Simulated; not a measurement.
# Timings for LiZnSiO: HF and r²SCAN

LiZnSiO (SMILES [Li-]1[Si][O][Zn]1) has 4 atoms, and is taken here with a charge of −1 and with spin multiplicity 1. A run at the r²SCAN-D4/def2-SVPD level (93 basis functions) needed 3.6 s, on 1 thread of an Arm Neoverse V1. Every run below took under ten seconds.

Neighbour distances: Zn–O 2.19 Å, Li–Zn 2.60 Å, Si–O 1.58 Å, Li–Si 2.48 Å. Single points, run with an electronic-structure code. Hardware for each run: 1 thread of an Arm Neoverse V1.
- r²SCAN-D4 (def2-SVPD, 93 functions; no search from other starts): 3.6 s; energy −2151.17018 hartree
- HF (STO-3G, 37 functions): 2.1 s; energy −2123.91490 hartree

No cost ratio is given, since the runs differ in settings.

The r²SCAN-D4/def2-SVPD run was launched with `dft run input.yaml --threads 1 --pin off --max-ram 2610MiB --events-out events.jsonl --progress --plain --runs-dir runs`.

Each time is the wall time of a single run on a host shared with other jobs, which makes it rough. The times of the program are those of a development build of December 2026. Unless noted, its times include a search for a lower state from other starts. The results hold for the settings shown, and need not be converged.
